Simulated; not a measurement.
CH7AsBNSi at 8 levels of theory: results, times and hardware

CH7AsBNSi has 12 atoms, and is taken here as neutral and with spin multiplicity 1. A run at the CCSD(T)/def2-TZVPP level (281 basis functions) took 5.8 min, on 4 threads of an Arm Neoverse V2. Every run below took under ten minutes.

Neighbour distances include: Si–As 2.67 Å, As–N 1.89 Å, C–As 2.00 Å, B–As 2.00 Å. Single points, computed with an electronic-structure code. Each one ran with 4 threads of an Arm Neoverse V2.

Method     Basis                       Energy (hartree)  Correlation energy (hartree)  HOMO–LUMO gap (eV)  Dipole (D)  Wall time  Notes
PBE-D4     def2-TZVPP (281 functions)  −2646.68371       –                             2.15                0.32        3.6 s      also forces
r²SCAN-D4  def2-TZVPP (281 functions)  −2647.22365       –                             2.62                0.40        6.5 s      also forces
PBE0-D4    def2-TZVPP (281 functions)  −2646.79486       –                             4.13                –           4.3 s
ωB97M-V    def2-TZVPP (281 functions)  −2647.12222       –                             8.12                0.45        16 s       also forces
ωB97X-V    def2-TZVPP (281 functions)  −2647.04585       –                             8.42                –           11 s
B2PLYP     def2-TZVPP (281 functions)  −2646.72736       –                             –                   –           8.0 s      17 frozen orbitals
MP2        def2-QZVPP (540 functions)  −2645.50831       −1.19307                      –                   –           36 s       17 frozen orbitals
CCSD(T)    def2-TZVPP (281 functions)  −2645.20724       −0.95193                      –                   –           5.8 min    17 frozen orbitals

At the same numerical settings on the same kind of machine, r²SCAN-D4/def2-TZVPP took about 1.8 times as long as PBE-D4/def2-TZVPP, and ωB97M-V/def2-TZVPP about 4.5 times. No ratio to PBE-D4/def2-TZVPP is drawn for the other higher levels, since the runs differ in settings.

The CCSD(T)/def2-TZVPP run was launched with:
    dft run in.yaml --threads 4 --pin off --events-out ev --progress --plain --max-ram 10444MiB

Times are wall-clock times, each measured once on a shared host, where other jobs can slow it. The times of the program are those of a development build of December 2026. Unless noted, its times include a search for a lower state from other starts. The results hold for the settings shown, and need not be converged.
